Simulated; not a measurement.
# What PBE and r²SCAN cost for MgScMnS4

The system is a crystal of composition MgScMnS4. A run at the r²SCAN level (14 atoms, 6×6×6 k mesh) finished in 9.8 min, on 1 thread of an Arm Neoverse V2. Every run below took under ten minutes.

Cell: 14 atoms, space group Imma, edges of 7.409 Å, angles of 119.5°, 119.1° and 91.3°, 20.76 Å³ per atom. Single points with forces, stress, populations and field gradients, run with an electronic-structure code. Settings: a 6×6×6 k mesh; spin-polarised. Each one ran with 1 thread of an Arm Neoverse V2.

| Method | Basis | Gap (eV) | Pressure (GPa) | Largest force (eV/Å) | Net moment (μB) | Wall time | Notes |
| --- | --- | --- | --- | --- | --- | --- | --- |
| PBE | PAW, 420 eV | none | −0.4 | 0.051 | 8.00 | 4.8 min | also fields on a grid |
| r²SCAN | PAW, 500 eV | none | −0.7 | 0.190 | 8.00 | 9.8 min |  |

No cost ratio is given, since the runs differ in settings.

The r²SCAN run was launched with `dft run input.yaml --threads 1 --pin off --max-ram 3072MiB --backend cpu --events-out ev --progress --plain --runs-dir out`.

Times are wall-clock times, each measured once on a host shared with other jobs, which makes it rough. The program was a development build of December 2026, and later builds may differ in speed. With spin, its times can include a search for a lower state. Results belong to these settings; their convergence is not shown here.
